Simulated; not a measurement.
# C5H7ClF2O at 3 levels of theory: results, times and hardware

C5H7ClF2O (SMILES CC=C(Cl)COC(F)F) has 16 atoms, and is taken here as neutral and with spin multiplicity 1. A run at the CCSD(T)/def2-SVP level (165 basis functions) took 1.7 min, on 4 threads of an Arm Neoverse V1. Every run below took under five minutes.

Neighbour distances include: C–Cl 1.76 Å, C–F 1.35 to 1.38 Å, C–O 1.37 to 1.43 Å, C–C 1.35 to 1.51 Å. Single points, computed with an electronic-structure code. Each run used 4 threads of an Arm Neoverse V1.

| Method | Basis | Energy (hartree) | Correlation energy (hartree) | Wall time | Notes |
| --- | --- | --- | --- | --- | --- |
| MP2 | def2-TZVPP (388 functions) | −928.58502 | −1.74779 | 21 s | 13 frozen orbitals |
| CCSD(T) | def2-SVP (165 functions) | −927.59455 | −1.46994 | 1.7 min | 13 frozen orbitals |

No cost ratio is given, since the runs differ in settings.

Another geometry was used too. Neighbour distances include: C–Cl 1.74 Å, C–F 1.34 to 1.37 Å, C–O 1.35 to 1.43 Å, C–C 1.33 to 1.50 Å. Single point, computed with an electronic-structure code. Settings: def2-SVP (165 functions); no search from other starts. r²SCAN-D4 took 2.8 s on 4 threads of an Arm Neoverse V1. Result: energy −929.07414 hartree.

The CCSD(T)/def2-SVP run was launched with `dft run input.yaml --threads 4 --pin off --max-ram 7830MiB --events-out events.jsonl --progress --plain --runs-dir runs`.

Each time is the wall time of a single run on a host shared with other jobs, which makes it rough. The program was a development build of December 2026, and later builds may differ in speed. Unless noted, its times include a search for a lower state from other starts. The results hold for the settings shown, and need not be converged.
